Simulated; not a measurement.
# What LDA and CCSD(T) cost for C3H7NSe

C3H7NSe (SMILES C=NC[Se]C) has 12 atoms, and is taken here as neutral and with spin multiplicity 1. A run at the CCSD(T)/def2-TZVPP level (270 basis functions) needed 6.4 min, on 4 threads of an Arm Neoverse V2. Every run below took under ten minutes.

Neighbour distances: C–Se 1.94 to 1.96 Å, C–N 1.26 to 1.43 Å, C–H 1.09 to 1.10 Å. Single points, computed with an electronic-structure code. Each one ran with 4 threads of an Arm Neoverse V2.

| Method | Basis | Energy (hartree) | Correlation energy (hartree) | HOMO–LUMO gap (eV) | Dipole (D) | Wall time | Notes |
| --- | --- | --- | --- | --- | --- | --- | --- |
| LDA | def2-TZVPP (270 functions) | −2569.87864 | – | 3.03 | – | 1.5 s |  |
| revPBE-D4 | def2-TZVPP (270 functions) | −2574.64754 | – | 3.19 | – | 2.5 s |  |
| B97M-V | def2-TZVPP (270 functions) | −2574.42042 | – | 3.77 | – | 13 s |  |
| r²SCAN-D4 | def2-TZVPP (270 functions) | −2574.75063 | – | 3.58 | 2.38 | 6.5 s | also forces |
| HSE06-D4 | def2-TZVPP (270 functions) | −2574.37150 | – | 4.59 | – | 4.4 s |  |
| PBE0-D4 | def2-TZVPP (270 functions) | −2574.37895 | – | 5.37 | – | 4.1 s |  |
| ωB97X-V | def2-TZVPP (270 functions) | −2574.59264 | – | 9.98 | – | 10 s |  |
| PBE-QIDH | def2-TZVPP (270 functions) | −2574.02801 | – | – | – | 8.0 s | 13 frozen orbitals |
| MP2 | def2-QZVPP (527 functions) | −2573.39013 | −1.33562 | – | – | 37 s | 13 frozen orbitals |
| RPA@PBE | def2-TZVPP (270 functions) | −2573.52286 | −1.58281 | – | – | 8.0 s | 13 frozen orbitals |
| CCSD(T) | def2-TZVPP (270 functions) | −2573.06663 | −1.06758 | – | – | 6.4 min | 13 frozen orbitals |

With matching settings and hardware, PBE-QIDH/def2-TZVPP took about 5.3 times as long as LDA/def2-TZVPP, RPA@PBE/def2-TZVPP about 5.3 times and CCSD(T)/def2-TZVPP about 260 times. No ratio to LDA/def2-TZVPP is drawn for r²SCAN-D4/def2-TZVPP or MP2/def2-QZVPP, since the runs differ in settings.

The CCSD(T)/def2-TZVPP run was launched with `dft run in.yaml --threads 4 --pin off --events-out ev --progress --plain --max-ram 10444MiB`.

Each time is the wall time of a single run on a shared host, where other jobs can slow it. The program was a development build of December 2026, and later builds may differ in speed. Unless noted, its times include a search for a lower state from other starts. Results belong to these settings; their convergence is not shown here.
